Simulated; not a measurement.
# What PBE and CCSD(T) cost for Li3F2

Li3F2 has 5 atoms, and is taken here with a charge of +1 and with spin multiplicity 1. A run at the CCSD(T)/def2-TZVPP level (119 basis functions) took 5.0 s, on 4 threads of an Arm Neoverse V2, building on an earlier run.

Neighbour distances: Li–F 1.84 Å, Li–Li 2.46 Å. Single points, computed with an electronic-structure code. Settings: no search from other starts; started from an earlier run. Each one ran with 4 threads of an Arm Neoverse V2.
- PBE-D4 (def2-TZVP, 104 functions; also forces): 0.65 s; energy −222.11842 hartree, HOMO–LUMO gap 6.39 eV
- r²SCAN-D4 (def2-TZVP, 104 functions): 1.1 s; energy −222.28567 hartree, HOMO–LUMO gap 7.64 eV
- HSE06-D4 (def2-TZVP, 104 functions): 0.65 s; energy −222.11843 hartree, HOMO–LUMO gap 8.33 eV
- PBE0-D4 (def2-TZVP, 104 functions): 0.55 s; energy −222.12946 hartree, HOMO–LUMO gap 9.05 eV
- ωB97X-V (def2-TZVP, 104 functions): 1.9 s; energy −222.29716 hartree, HOMO–LUMO gap 12.98 eV
- CCSD(T) (def2-TZVPP, 119 functions; 2 frozen orbitals): 5.0 s; energy −222.04092 hartree, correlation energy −0.66514 hartree

No ratio to PBE-D4/def2-TZVP is drawn for the higher levels, since the runs differ in settings.

The CCSD(T)/def2-TZVPP run was launched with `dft run in.yaml --threads 4 --pin off --events-out ev --progress --plain --max-ram 3916MiB`.

Each time is the wall time of a single run on a shared host, where other jobs can slow it. The program was a development build of December 2026, and later builds may differ in speed. The results hold for the settings shown, and need not be converged.
